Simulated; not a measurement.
# The cost of calculations on Si3Se3

Si3Se3 has 6 atoms, and is taken here with a charge of −1 and with spin multiplicity 2. A run at the RPA@PBE/def2-TZVPD level (300 basis functions) took 24 s, on 4 threads of an Arm Neoverse V1, building on an earlier run. Every run below took under a minute.

Neighbour distances: Si–Se 2.18 to 2.46 Å, Si–Si 2.44 Å. Single points, run with an electronic-structure code. Settings: def2-TZVPD (300 functions); unrestricted; no search from other starts; started from an earlier run. Hardware for each run: 4 threads of an Arm Neoverse V1.

| Method | Energy (hartree) | Correlation energy (hartree) | Wall time | Notes |
| --- | --- | --- | --- | --- |
| PBE-D4 | −8071.86840 | – | 19 s | also forces |
| revPBE-D4 | −8072.62313 | – | 18 s |  |
| B97M-V | −8071.80562 | – | 54 s |  |
| r²SCAN-D4 | −8073.24623 | – | 38 s |  |
| PBE0-D4 | −8072.15580 | – | 36 s |  |
| r²SCAN0-D4 | −8073.20470 | – | 56 s |  |
| MP2 | −8067.61271 | −1.12060 | 48 s | 42 frozen orbitals |
| RPA@PBE | −8068.12797 | −1.74400 | 24 s | 42 frozen orbitals |

No ratio to PBE-D4 is drawn for the higher levels, since the runs differ in settings.

The RPA@PBE run was launched with `dft run in.yaml --threads 4 --pin off --events-out ev --progress --plain --max-ram 4787MiB`.

Times are wall-clock times, each measured once on a host shared with other jobs, which makes it rough. The times of the program are those of a development build of December 2026. The results hold for the settings shown, and need not be converged.
